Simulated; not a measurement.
# The cost of calculations on C2H6BNOS

C2H6BNOS has 12 atoms, and is taken here with a charge of −1 and with spin multiplicity 2. A run at the ωB97X/def2-TZVPP level (281 basis functions) needed 65 s, on 4 threads of an AMD EPYC 7R43 (Zen 3).

Neighbour distances include: C–S 1.77 Å, B–O 1.36 Å, C–N 1.27 Å, B–C 1.57 to 1.60 Å. Single point, computed with an electronic-structure code. Settings: def2-TZVPP (281 functions); unrestricted. ωB97X took 65 s on 4 threads of an AMD EPYC 7R43 (Zen 3). Result: energy −632.91824 hartree.

Another geometry was used too. Neighbour distances include: C–S 1.86 Å, B–O 1.42 Å, C–N 1.33 Å, B–C 1.64 to 1.68 Å. The geometry need not be a minimum. Single point, run with an electronic-structure code. Settings: def2-TZVP (228 functions); unrestricted. B97M-V took 49 s on 4 threads of an AMD EPYC 7R43 (Zen 3). Result: energy −632.84569 hartree.

The ωB97X/def2-TZVPP run was launched with `dft run in.yaml --threads 4 --pin off --events-out ev --progress --plain --max-ram 10444MiB`.

Times are wall-clock times, each measured once on a shared host, where other jobs can slow it. The times of the program are those of a development build of December 2026. Unless noted, its times include a search for a lower state from other starts. Results belong to these settings; their convergence is not shown here.
